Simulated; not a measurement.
# The cost of calculations on In28Ga12N40

The system is an interface cell of composition In28Ga12N40. A run at the HSE06 level (80 atoms, 2×2×1 k mesh) needed 2.0 min, on one NVIDIA GB300 GPU and 8 threads of an Arm Neoverse V2. Every run below took under five minutes.

Cell: 80 atoms, edges of 7.074, 7.074 and 27.232 Å, angles of 90°, 90° and 120°. Single point with forces, populations and analysis of states, computed with an electronic-structure code. Settings: plane waves to 420 eV with PAW; a 2×2×1 k mesh; no spin polarisation. HSE06 took 2.0 min on one NVIDIA GB300 GPU and 8 threads of an Arm Neoverse V2. Result: gap 0.86 eV, largest force 0.146 eV/Å.

Another structure of this composition, at the start: 80 atoms, edges of 7.074, 7.074 and 27.299 Å, angles of 90°, 90° and 120°. Relaxation of the atoms and part of the cell, computed with an electronic-structure code. Further output: populations. Settings: plane waves to 420 eV with PAW; a 3×3×1 k mesh; no spin polarisation. PBEsol took 27 s on one NVIDIA GB300 GPU and 8 threads of an Arm Neoverse V2. Result: no gap.

The HSE06 run was launched with `dft run in.yaml --threads 8 --pin off --max-ram 118750MiB --runs-dir r --events-out ev --progress --plain --backend cuda --devices 0,`.

Each time is the wall time of a single run on a shared host, where other jobs can slow it. Other jobs may have used the GPU too. The program was a development build of December 2026, and later builds may differ in speed. Gaps lie between the cell's highest filled and lowest empty level on the k mesh. The results hold for the settings shown, and need not be converged.
